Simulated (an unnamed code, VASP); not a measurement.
How long does r²SCAN take for La2O3?

The system is a crystal of composition La2O3. A relaxation of cell and atoms at the r²SCAN+rVV10 level (10 atoms, 4×4×4 k mesh) needed 3.5 min in the unnamed code, on 4 threads of an Arm Neoverse N1.

Starting cell: 10 atoms, space group Ibam, edges of 6.707, 6.707 and 5.977 Å, angles of 116.5°, 116.5° and 52.1°, 18.41 Å³ per atom. Relaxation of cell and atoms, computed with the unnamed code. Settings: plane waves to 500 eV with PAW; a 4×4×4 k mesh; no spin polarisation. r²SCAN+rVV10 took 3.5 min on 4 threads of an Arm Neoverse N1. Result: relaxed volume 18.63 Å³/atom, gap 3.19 eV.

The cell is the same as at the start above. Single point with forces and stress, computed with VASP 6.6.1. Settings: plane waves to 600 eV with PAW (La, O); a 4×4×4 k mesh; no spin polarisation; PBEsol. Result: gap 2.88 eV, pressure −0.2 GPa.

The r²SCAN+rVV10 run was launched with:
    dft run input.yaml --threads 4 --pin off --max-ram 4608MiB --backend cpu --events-out ev --progress --plain --runs-dir out

Each time is the wall time of a single run on a host shared with other jobs, which makes it rough. The times of the unnamed code are those of a development build of December 2026. Gaps are read on the k mesh, which can miss the band edges. Results belong to these settings; their convergence is not shown here.
